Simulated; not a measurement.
Timings for CuNH3F: PBE, PBE0 and more

CuNH3F has 6 atoms, and is taken here as neutral and with spin multiplicity 3, which need not be its ground state. A run at the PBE0-D4/def2-TZVP level (125 basis functions) needed 5.0 s, on 4 threads of an Arm Neoverse V1. Every run below took under ten seconds.

Neighbour distances: Cu–F 1.77 Å, Cu–N 1.91 Å, N–H 1.03 Å. Single points, computed with an electronic-structure code. Settings: def2-TZVP (125 functions); unrestricted; no search from other starts. Each one ran with 4 threads of an Arm Neoverse V1.

Method     Energy (hartree)  Wall time  Notes
PBE-D4     −1796.50700       3.6 s      started from an earlier run
r²SCAN-D4  −1796.82890       3.9 s      started from an earlier run
PBE0-D4    −1796.50881       5.0 s

No ratio to PBE-D4 is drawn for r²SCAN-D4 or PBE0-D4, because of different settings or a start from an earlier run.

The PBE0-D4 run was launched with:
    dft run in.yaml --threads 4 --pin off --events-out ev --progress --plain --max-ram 3916MiB

Times are wall-clock times, each measured once on a host shared with other jobs, which makes it rough. The times of the program are those of a development build of December 2026. The results hold for the settings shown, and need not be converged.
